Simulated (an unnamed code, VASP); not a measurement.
# CdCSe3: results and run times by method

The system is a periodic cell of composition CdCSe3. A run at the r²SCAN level (10 atoms, 4×4×4 k mesh) took 25 s in the unnamed code, on 1 thread of an Intel Xeon 6975P-C (Granite Rapids).

Cell: 10 atoms, edges of 6.307, 6.307 and 7.523 Å, angles of 65.2°, 90° and 60°, 22.67 Å³ per atom. Single point with forces, stress and fields on a grid, run with VASP 6.6.1. Settings: plane waves to 600 eV with PAW (C, Cd, Se); a 4×4×4 k mesh; no spin polarisation; PBE. Result: no gap, pressure −3.4 GPa, largest force 1.880 eV/Å.

The forces show that the atoms are well away from equilibrium.

Another cell: 10 atoms, edges of 6.386, 6.386 and 7.617 Å, angles of 65.2°, 90° and 60°, 23.54 Å³ per atom. Single point with forces and stress, computed with the unnamed code. Settings: plane waves to 500 eV with PAW; a 4×4×4 k mesh; no spin polarisation. r²SCAN took 25 s on 1 thread of an Intel Xeon 6975P-C (Granite Rapids). Result: no gap, pressure −6.9 GPa, largest force 2.137 eV/Å.

The forces show that the atoms are well away from equilibrium.

The r²SCAN run was launched with `dft run input.yaml --threads 1 --pin off --max-ram 2560MiB --backend cpu --events-out ev --progress --plain --runs-dir out`.

Each time is the wall time of a single run on a host shared with other jobs, which makes it rough. The unnamed code was a development build of December 2026, and later builds may differ in speed. Results belong to these settings; their convergence is not shown here.
